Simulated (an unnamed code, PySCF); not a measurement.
# Timings for C4H8BCl: r²SCAN and more

C4H8BCl (SMILES ClC1CBCC1) has 14 atoms, and is taken here as neutral and with spin multiplicity 1.

Neighbour distances include: C–Cl 1.80 Å, C–C 1.52 to 1.54 Å, B–C 1.57 to 1.58 Å, C–H 1.09 Å. Single points, computed with the unnamed code. Each run used 2 threads of an Intel Xeon at 2.7 GHz.

| Method | Basis | Energy (hartree) | Wall time | Notes |
| --- | --- | --- | --- | --- |
| r²SCAN-D4 | def2-SVP (128 functions) | −641.86528 | 3.6 s | no search from other starts |
| HF | STO-3G (42 functions) | −633.26955 | 0.43 s |  |

No ratio is drawn from the two times, since the runs differ in settings.

Neighbour distances include: C–Cl 1.80 Å, C–C 1.52 to 1.54 Å, B–C 1.57 to 1.58 Å, C–H 1.09 Å. TDDFT calculation with polarisability, run with PySCF 2.14.0 (with in-house routines). Settings: def2-SVPD (191 functions); density fitting; ωB97X-D (1 singlet and 2 triplets). Result: lowest singlet excitation 6.02 eV, HOMO–LUMO gap 10.99 eV.

The r²SCAN-D4/def2-SVP run was launched with `dft run input.yaml --threads 2 --pin off --max-ram 4350MiB --events-out events.jsonl --progress --plain --runs-dir runs`.

Each time is the wall time of a single run on a shared host, where other jobs can slow it. The unnamed code was a development build of December 2026, and later builds may differ in speed. Unless noted, its times include a search for a lower state from other starts. Results belong to these settings; their convergence is not shown here.
